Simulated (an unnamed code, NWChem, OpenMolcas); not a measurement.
# Timings for Si2H4OF2: PBE, CCSD(T) and more

Si2H4OF2 has 9 atoms, and is taken here with a charge of +1 and with spin multiplicity 2. A run at the CCSD(T)/def2-SVP level (98 basis functions) finished in 2.8 min in the unnamed code, on 1 thread of an Arm Neoverse V1.

Neighbour distances include: Si–Si 2.36 Å, Si–F 1.60 to 1.61 Å, Si–O 1.63 Å, Si–H 1.48 to 1.49 Å. Single points, computed with the unnamed code. Settings: def2-SVP (98 functions); unrestricted. Each one ran with 1 thread of an Arm Neoverse V1.

| Method | Energy (hartree) | Correlation energy (hartree) | Wall time | Notes |
| --- | --- | --- | --- | --- |
| BLYP | −855.64005 | – | 17 s |  |
| PBE | −855.10502 | – | 16 s |  |
| r²SCAN | −855.49858 | – | 35 s |  |
| HF | −853.30229 | – | 6.3 s |  |
| B3LYP | −855.70564 | – | 20 s |  |
| PBE0 | −855.14883 | – | 21 s |  |
| ωB97M-V | −855.53999 | – | 3.7 min |  |
| B2PLYP | −855.19851 | – | 26 s | 13 frozen orbitals |
| MP2 | −854.04498 | −0.74268 | 7.5 s | 13 frozen orbitals |
| RPA@PBE | −854.41494 | −1.18491 | 25 s | 13 frozen orbitals |
| CCSD(T) | −854.09585 | −0.79356 | 2.8 min | 13 frozen orbitals |

No ratio to PBE is drawn for the higher levels, because of different settings or searches for a lower state. MP2 gives 94 % of the correlation energy of CCSD(T).

The geometry is the same as above. Single points, computed with OpenMolcas 26.06. Settings: def2-SVP (98 functions); unrestricted. Hardware for each run: 1 thread of an AMD EPYC 7R43 (Zen 3).

| Method | Energy (hartree) |
| --- | --- |
| PBE | −855.10501 |
| r²SCAN | −855.49859 |
| HF | −853.30229 |
| B3LYP | −855.70564 |

The geometry is the same as above. Single points, computed with NWChem 7.3.0. Settings: def2-SVP (98 functions); unrestricted. Each run used 1 thread of an Intel Xeon 6975P-C (Granite Rapids).

| Method | Energy (hartree) | Correlation energy (hartree) | Notes |
| --- | --- | --- | --- |
| PBE | −855.10501 | – |  |
| HF | −853.30229 | – |  |
| PBE0 | −855.14883 | – |  |
| MP2 | −854.04498 | −0.74268 | 13 frozen orbitals |

The CCSD(T) run was launched with `dft run job.yaml --threads 1 --pin off --max-ram 3480MiB --events-out events.jsonl --progress --plain --runs-dir runs`.

Times are wall-clock times, each measured once on a shared host, where other jobs can slow it. The times of the unnamed code are those of a development build of December 2026. Unless noted, its times include a search for a lower state from other starts. Results belong to these settings; their convergence is not shown here.
